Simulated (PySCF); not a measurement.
What PBE and B3LYP cost for C3H7BO

C3H7BO (SMILES C=CBOC) has 12 atoms, and is taken here as neutral and with spin multiplicity 1. An NMR calculation at the B3LYP/pcSseg-2 level (278 basis functions) finished in 26 s in PySCF, on 1 thread of an Arm Neoverse V1.

Neighbour distances include: C–O 1.40 Å, B–O 1.35 Å, C–C 1.34 Å, B–C 1.55 Å. NMR calculations, run with PySCF 2.14.0 (with in-house routines). Settings: pcSseg-2 (278 functions); density fitting. Hardware for each run: 1 thread of an Arm Neoverse V1.

Method  Mean C shielding (ppm)  Mean H shielding (ppm)  HOMO–LUMO gap (eV)  Wall time
BP86    55.2                    25.92                   4.70                40 s
PBE     55.0                    25.85                   4.69                40 s
B3LYP   55.0                    26.17                   6.33                26 s
PBE0    59.7                    25.98                   6.78                31 s
WP04    49.9                    26.70                   5.82                32 s

At the same numerical settings on the same kind of machine, B3LYP took about 0.64 times as long as PBE. A ratio under one can come from fewer iterations or a quieter host. No ratio to PBE is drawn for PBE0 or WP04, because of possibly different loads on the hosts.

Times are wall-clock times, each measured once on a shared host, where other jobs can slow it. Results belong to these settings; their convergence is not shown here.
